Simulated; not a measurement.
Cs3SbI6 at 4 levels of theory: results, times and hardware

The system is a crystal of composition Cs3SbI6. A run at the HSE06 level (10 atoms, 2×2×2 k mesh) finished in 3.8 min, on 8 threads of an Arm Neoverse N1. Every run below took under five minutes.

Cell: 10 atoms, space group Fm-3m, edges of 9.322 Å, angles of 60°, 57.28 Å³ per atom. Single points with forces, stress and bands on a path, run with an electronic-structure code. Settings: no spin polarisation. Hardware for each run: 8 threads of an Arm Neoverse N1.

Method  Basis        k mesh  Gap (eV)  Pressure (GPa)  Largest force (eV/Å)  Wall time  Notes
PBE     PAW, 420 eV  4×4×4   2.43      0.3             0.045                 26 s
r²SCAN  PAW, 500 eV  4×4×4   2.69      0.0             0.002                 24 s       also fields on a grid
HSE06   PAW, 420 eV  2×2×2   3.04      0.0             0.097                 3.8 min
PBE0    PAW, 420 eV  2×2×2   3.70      0.0             0.098                 3.9 min    also fields on a grid

No ratio to PBE is drawn for r²SCAN, HSE06 or PBE0, since the runs differ in settings.

Starting cell: 10 atoms, space group Fm-3m, edges of 9.415 Å, angles of 60°, 59.01 Å³ per atom. Relaxation of cell and atoms, computed with an electronic-structure code. Settings: plane waves to 500 eV with PAW; a 4×4×4 k mesh; no spin polarisation. r²SCAN took 80 s on 8 threads of an Arm Neoverse N1. Result: relaxed volume 57.28 Å³/atom, gap 2.69 eV.

The HSE06 run was launched with:
    dft run input.yaml --threads 8 --pin off --max-ram 11059MiB --backend cpu --events-out ev --progress --plain --runs-dir out

Each time is the wall time of a single run on a host shared with other jobs, which makes it rough. The times of the program are those of a development build of December 2026. Gaps are read on the k mesh, which can miss the band edges. The results hold for the settings shown, and need not be converged.
